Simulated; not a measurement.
# What PBE and r²SCAN cost for La2YN3

The system is a crystal of composition La2YN3. A run at the r²SCAN level (6 atoms, 8×8×8 k mesh) took 22 s, on 2 threads of an Intel Xeon Platinum 8488C (Sapphire Rapids). Every run below took under a minute.

Cell: 6 atoms, space group Immm, edges of 6.357 Å, angles of 146.7°, 132° and 59.6°, 17.30 Å³ per atom. Single points with forces, stress and bands on a path, run with an electronic-structure code. Settings: an 8×8×8 k mesh; no spin polarisation. Each one ran with 2 threads of an Intel Xeon Platinum 8488C (Sapphire Rapids).

| Method | Basis | Gap (eV) | Pressure (GPa) | Largest force (eV/Å) | Wall time |
| --- | --- | --- | --- | --- | --- |
| PBE | PAW, 420 eV | none | 0.6 | 0.024 | 9.2 s |
| r²SCAN | PAW, 500 eV | 0.21 | 0.0 | 0.000 | 22 s |

No ratio is drawn from the two times, since the runs differ in settings.

The r²SCAN run was launched with `dft run input.yaml --threads 2 --pin off --max-ram 3686MiB --backend cpu --events-out ev --progress --plain --runs-dir out`.

Each time is the wall time of a single run on a host shared with other jobs, which makes it rough. The program was a development build of December 2026, and later builds may differ in speed. Gaps are read on the k mesh, which can miss the band edges. Results belong to these settings; their convergence is not shown here.
